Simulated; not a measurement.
How long does PBE0 take for CH7BOS?

CH7BOS (SMILES C[BH-]([OH2+])S) has 11 atoms, and is taken here as neutral and with spin multiplicity 3, which need not be its ground state. A run at the PBE0/def2-TZVPD level (223 basis functions) needed 18 s, on 2 threads of an Arm Neoverse V1. Every run below took under a minute.

Neighbour distances include: B–S 1.89 Å, B–O 1.74 Å, B–C 1.59 Å, S–H 1.35 Å. Single point, run with an electronic-structure code. Settings: def2-TZVPD (223 functions); unrestricted. PBE0 took 18 s on 2 threads of an Arm Neoverse V1. Result: energy −540.18341 hartree.

Another geometry was used too. Neighbour distances include: B–S 1.90 Å, B–O 1.72 Å, B–C 1.60 Å, S–H 1.33 Å. Single point, computed with an electronic-structure code. Settings: def2-SVP (95 functions); unrestricted; no search from other starts. r²SCAN-D4 took 3.6 s on 2 threads of an Arm Neoverse V1. Result: energy −540.06404 hartree.

The PBE0/def2-TZVPD run was launched with:
    dft run input.yaml --threads 2 --pin off --max-ram 4350MiB --events-out events.jsonl --progress --plain --runs-dir runs

Each time is the wall time of a single run on a shared host, where other jobs can slow it. The program was a development build of December 2026, and later builds may differ in speed. Unless noted, its times include a search for a lower state from other starts. Results belong to these settings; their convergence is not shown here.
